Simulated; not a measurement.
# NbMnRu2 at 2 levels of theory: results, times and hardware

The system is a crystal of composition NbMnRu2. A relaxation of cell and atoms at the r²SCAN level (4 atoms, 14×14×14 k mesh) needed 6.3 min, on 1 thread of an Intel Xeon Platinum 8259CL (Cascade Lake). Every run below took under ten minutes.

Starting cell: 4 atoms, space group Fm-3m, edges of 4.385 Å, angles of 60°, 14.90 Å³ per atom. Relaxations of cell and atoms, run with an electronic-structure code. Further output: populations. Settings: a 14×14×14 k mesh; spin-polarised.

| Method | Basis | Relaxed volume (Å³/atom) | Gap (eV) | Net moment (μB) | Wall time | Hardware |
| --- | --- | --- | --- | --- | --- | --- |
| PBE | PAW, 420 eV | 14.85 | none | 4.08 | 1.7 min | 1 thread, Arm Neoverse V2 |
| r²SCAN | PAW, 500 eV | 14.76 | none | 4.19 | 6.3 min | 1 thread, Intel Xeon Platinum 8259CL (Cascade Lake) |

No cost ratio is given, since the runs differ in hardware and settings.

The r²SCAN run was launched with `dft run input.yaml --threads 1 --pin off --max-ram 2560MiB --backend cpu --events-out ev --progress --plain --runs-dir out`.

Times are wall-clock times, each measured once on a shared host, where other jobs can slow it. The program was a development build of December 2026, and later builds may differ in speed. With spin, its times can include a search for a lower state. Some runs may not have reached the lowest state. Results belong to these settings; their convergence is not shown here.
